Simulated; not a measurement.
# Timings for C2H2FSe: HF and r²SCAN

C2H2FSe (SMILES F[CH+]C=[Se]) has 6 atoms, and is taken here with a charge of +1 and with spin multiplicity 1. A run at the r²SCAN-D4/def2-SVP level (84 basis functions) took 1.8 s, on 2 threads of an Arm Neoverse V1. Every run below took under ten seconds.

Neighbour distances: C–Se 1.83 Å, C–F 1.30 Å, C–C 1.36 Å, C–H 1.08 to 1.09 Å. Single points, run with an electronic-structure code. Hardware for each run: 2 threads of an Arm Neoverse V1.

| Method | Basis | Energy (hartree) | Wall time | Notes |
| --- | --- | --- | --- | --- |
| r²SCAN-D4 | def2-SVP (84 functions) | −2577.89103 | 1.8 s | no search from other starts |
| HF | STO-3G (35 functions) | −2547.24595 | 0.24 s |  |

No cost ratio is given, since the runs differ in settings.

The r²SCAN-D4/def2-SVP run was launched with `dft run input.yaml --threads 2 --pin off --max-ram 4350MiB --events-out events.jsonl --progress --plain --runs-dir runs`.

Each time is the wall time of a single run on a host shared with other jobs, which makes it rough. The times of the program are those of a development build of December 2026. Unless noted, its times include a search for a lower state from other starts. The results hold for the settings shown, and need not be converged.
